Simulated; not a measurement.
The cost of calculations on Cs2CaF4

The system is a crystal of composition Cs2CaF4. A relaxation of cell and atoms at the r²SCAN+rVV10 level (7 atoms, 4×4×6 k mesh) finished in 41 s, on 4 threads of an Intel Xeon Platinum 8375C (Ice Lake). Every run below took under a minute.

Starting cell: 7 atoms, space group Cmmm, edges of 7.156, 7.156 and 3.709 Å, angles of 90°, 90° and 104.6°, 26.25 Å³ per atom. Relaxation of cell and atoms, computed with an electronic-structure code. Settings: plane waves to 500 eV with PAW; a 4×4×6 k mesh; no spin polarisation. r²SCAN+rVV10 took 41 s on 4 threads of an Intel Xeon Platinum 8375C (Ice Lake). Result: relaxed volume 26.48 Å³/atom, gap 5.81 eV.

Starting cell: 7 atoms, space group Cmmm, edges of 6.524, 6.524 and 3.742 Å, angles of 90°, 90° and 109.6°, 21.44 Å³ per atom. Relaxation of cell and atoms, run with an electronic-structure code. Settings: plane waves to 420 eV with PAW; a 4×4×6 k mesh; no spin polarisation. PBEsol took 41 s on 4 threads of an Intel Xeon Platinum 8375C (Ice Lake). Result: relaxed volume 26.25 Å³/atom, gap 5.42 eV.

The r²SCAN+rVV10 run was launched with:
    dft run input.yaml --threads 4 --pin off --max-ram 4608MiB --backend cpu --events-out ev --progress --plain --runs-dir out

Each time is the wall time of a single run on a shared host, where other jobs can slow it. The times of the program are those of a development build of December 2026. Gaps are read on the k mesh, which can miss the band edges. Results belong to these settings; their convergence is not shown here.
